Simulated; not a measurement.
# CH4OSi2: results and run times by method

CH4OSi2 has 8 atoms, and is taken here as neutral and with spin multiplicity 1. A run at the CCSD(T)/def2-TZVPP level (202 basis functions) needed 64 s, on 2 threads of an Arm Neoverse V2. Every run below took under five minutes.

Neighbour distances include: Si–Si 2.31 Å, Si–O 1.52 Å, Si–C 1.71 Å, Si–H 1.48 to 1.49 Å. Single points, run with an electronic-structure code. Settings: def2-TZVPP (202 functions). Each one ran with 2 threads of an Arm Neoverse V2.

| Method | Energy (hartree) | Correlation energy (hartree) | HOMO–LUMO gap (eV) | Wall time | Notes |
| --- | --- | --- | --- | --- | --- |
| PBE-D4 | −694.31638 | – | – | 2.2 s |  |
| r²SCAN-D4 | −694.62390 | – | – | 4.8 s |  |
| B3LYP-D4 | −694.79258 | – | – | 3.0 s |  |
| PBE0-D4 | −694.36268 | – | 4.12 | 3.2 s |  |
| ωB97M-V | −694.64662 | – | – | 10 s |  |
| CCSD(T) | −693.62542 | −0.70063 | – | 64 s | 12 frozen orbitals |

At the same numerical settings on the same kind of machine, r²SCAN-D4 took about 2.2 times as long as PBE-D4, ωB97M-V about 4.6 times and CCSD(T) about 29 times.

The CCSD(T) run was launched with `dft run in.yaml --threads 2 --pin off --events-out ev --progress --plain --max-ram 4352MiB`.

Times are wall-clock times, each measured once on a host shared with other jobs, which makes it rough. The times of the program are those of a development build of December 2026. Unless noted, its times include a search for a lower state from other starts. The results hold for the settings shown, and need not be converged.
